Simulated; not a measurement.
# How long does RPA@PBE take for Sn13H20?

Sn13H20 has 33 atoms, and is taken here as neutral and with spin multiplicity 1. A run at the RPA@PBE/def2-SVP level (438 basis functions) needed 14 s, on one NVIDIA H100 GPU and 2 threads of an AMD EPYC 7R13 (Zen 3), building on an earlier run. Every run below took under a minute.

Neighbour distances: Sn–Sn 2.81 to 2.82 Å, Sn–H 1.73 to 1.74 Å. Single points, computed with an electronic-structure code. Settings: no search from other starts. Each run used one NVIDIA H100 GPU and 2 threads of an AMD EPYC 7R13 (Zen 3).

| Method | Basis | Energy (hartree) | Correlation energy (hartree) | HOMO–LUMO gap (eV) | Dipole (D) | Wall time | Notes |
| --- | --- | --- | --- | --- | --- | --- | --- |
| BLYP-D4 | def2-TZVP (770 functions) | −2797.52136 | – | 3.15 | – | 9.5 s | density fitting; core potential; started from an earlier run |
| PBE-D4 | def2-TZVP (770 functions) | −2798.17177 | – | 3.31 | 0.06 | 11 s | density fitting; core potential; started from an earlier run; also forces |
| B97M-V | def2-TZVP (770 functions) | −2798.18705 | – | 3.86 | – | 14 s | density fitting; core potential; started from an earlier run |
| r²SCAN-D4 | def2-TZVP (770 functions) | −2799.25208 | – | 3.72 | 0.07 | 12 s | density fitting; core potential; started from an earlier run; also forces |
| HF | STO-3G (371 functions) | −77535.34362 | – | 13.82 | – | 12 s |  |
| B3LYP-D4 | def2-TZVP (770 functions) | −2799.24029 | – | 4.42 | – | 8.5 s | density fitting; core potential; started from an earlier run |
| PBE0-D4 | def2-TZVP (770 functions) | −2798.32222 | – | 4.91 | – | 7.0 s | density fitting; core potential; started from an earlier run |
| MP2 | def2-SVP (438 functions) | −2786.78077 | −1.45978 | – | – | 9.5 s | 52 frozen orbitals; core potential; started from an earlier run |
| RPA@PBE | def2-SVP (438 functions) | −2787.73671 | −2.64867 | – | – | 14 s | 52 frozen orbitals; core potential; started from an earlier run |

No ratio to PBE-D4/def2-TZVP is drawn for the higher levels, because of different settings or a start from an earlier run.

The RPA@PBE/def2-SVP run was launched with `dft run in.yaml --threads 2 --pin off --events-out ev --progress --plain --max-ram 32768MiB --backend cuda --devices 0, --max-vram 18GiB`.

Each time is the wall time of a single run on a shared host, where other jobs can slow it. Other jobs may have used the GPU too. The times of the program are those of a development build of December 2026. The results hold for the settings shown, and need not be converged.
